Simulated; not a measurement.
# The cost of calculations on GaAl5As6

The system is a crystal of composition GaAl5As6. A run at the r²SCAN level (12 atoms, 6×6×4 k mesh) took 2.0 min, on 4 threads of an Intel Xeon Platinum 8259CL (Cascade Lake). Every run below took under five minutes.

Cell: 12 atoms, space group P31m, edges of 7.003, 7.003 and 6.648 Å, angles of 90°, 90° and 120°, 23.53 Å³ per atom. Single points with forces and stress, run with an electronic-structure code. Settings: no spin polarisation. Each one ran with 4 threads of an Intel Xeon Platinum 8259CL (Cascade Lake).
- PBE (plane waves to 420 eV with PAW; 3×3×4 mesh): 5.3 s; gap 1.35 eV, pressure 0.0 GPa, largest force 0.003 eV/Å
- r²SCAN (plane waves to 500 eV with PAW; 6×6×4 mesh; also bands on a path, DOS, populations and fields on a grid): 2.0 min; gap 1.71 eV, pressure −2.0 GPa, largest force 0.050 eV/Å

No ratio is drawn from the two times, since the runs differ in settings.

The r²SCAN run was launched with `dft run input.yaml --threads 4 --pin off --max-ram 8192MiB --backend cpu --events-out ev --progress --plain --runs-dir out`.

Each time is the wall time of a single run on a shared host, where other jobs can slow it. The program was a development build of December 2026, and later builds may differ in speed. Gaps are read on the k mesh, which can miss the band edges. The results hold for the settings shown, and need not be converged.
